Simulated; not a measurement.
# Ti8HO16: results and run times by method

The system is a supercell of composition Ti8HO16 with a charge of −1 per cell. A run at the HSE06 level (25 atoms, 1×1×1 shifted k mesh) needed 29 s, on 8 threads of an Arm Neoverse V1, building on an earlier run. Every run below took under a minute.

Cell: 25 atoms, edges of 7.597, 7.597 and 5.545 Å, angles of 110°, 110° and 90°, 11.20 Å³ per atom. Single points with forces, computed with an electronic-structure code. Settings: a 1×1×1 shifted k mesh; no spin polarisation. Each run used 8 threads of an Arm Neoverse V1.
- PBE (plane waves to 550 eV with PAW (an earlier set)): 5.2 s; gap 0.22 eV, largest force 0.017 eV/Å
- r²SCAN (plane waves to 500 eV with PAW (an earlier set)): 6.7 s; gap 0.25 eV, largest force 0.404 eV/Å
- HSE06 (plane waves to 420 eV with PAW (an earlier set); started from an earlier run; also populations and analysis of states): 29 s; gap 0.76 eV, largest force 0.546 eV/Å

No ratio to PBE is drawn for r²SCAN or HSE06, since the runs differ in settings. At one k point in this cell, the results of HSE06 may be off.

The HSE06 run was launched with `dft run input.yaml --threads 8 --pin off --max-ram 19783MiB --backend cpu --events-out ev --progress --plain --runs-dir out`.

Times are wall-clock times, each measured once on a shared host, where other jobs can slow it. The program was a development build of December 2026, and later builds may differ in speed. Gaps lie between the cell's highest filled and lowest empty level on the k mesh. The 1×1×1 mesh is coarse, and a denser one would cost more. The results hold for the settings shown, and need not be converged.
